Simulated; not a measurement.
# The cost of calculations on C2H8ClGa

C2H8ClGa has 12 atoms, and is taken here as neutral and with spin multiplicity 1. A geometry optimisation at the PBE0-D4/def2-SVP level (118 basis functions) took 27 s, on 4 threads of an Arm Neoverse V2. Every run below took under a minute.

Neighbour distances at the start: Ga–Cl 2.22 Å, Ga–C 1.95 Å, C–H 1.10 Å, H–H 0.72 Å. No bond of normal length joins C2H6ClGa and H2, which come within 2.52 Å. Geometry optimisation, computed with an electronic-structure code. Settings: def2-SVP (118 functions). PBE0-D4 took 27 s on 4 threads of an Arm Neoverse V2. Result: energy −2465.16739 hartree, dipole 2.73 D.

Neighbour distances at the start: Ga–Cl 2.19 Å, Ga–C 1.96 to 1.98 Å, C–H 1.11 Å, H–H 0.71 Å. No bond of normal length joins C2H6ClGa and H2, which come within 2.30 Å. Geometry optimisation, run with an electronic-structure code. Settings: def2-SVP (118 functions). PBE-D4 took 58 s on 2 threads of an Intel Xeon Platinum 8488C (Sapphire Rapids). Result: energy −2465.06468 hartree, dipole 2.66 D.

The PBE0-D4 run was launched with `dft run input.yaml --threads 4 --pin off --max-ram 5120MiB --backend cpu --events-out ev --progress --plain --runs-dir out`.

Each time is the wall time of a single run on a shared host, where other jobs can slow it. The program was a development build of December 2026, and later builds may differ in speed. Unless noted, its times include a search for a lower state from other starts. The results hold for the settings shown, and need not be converged.
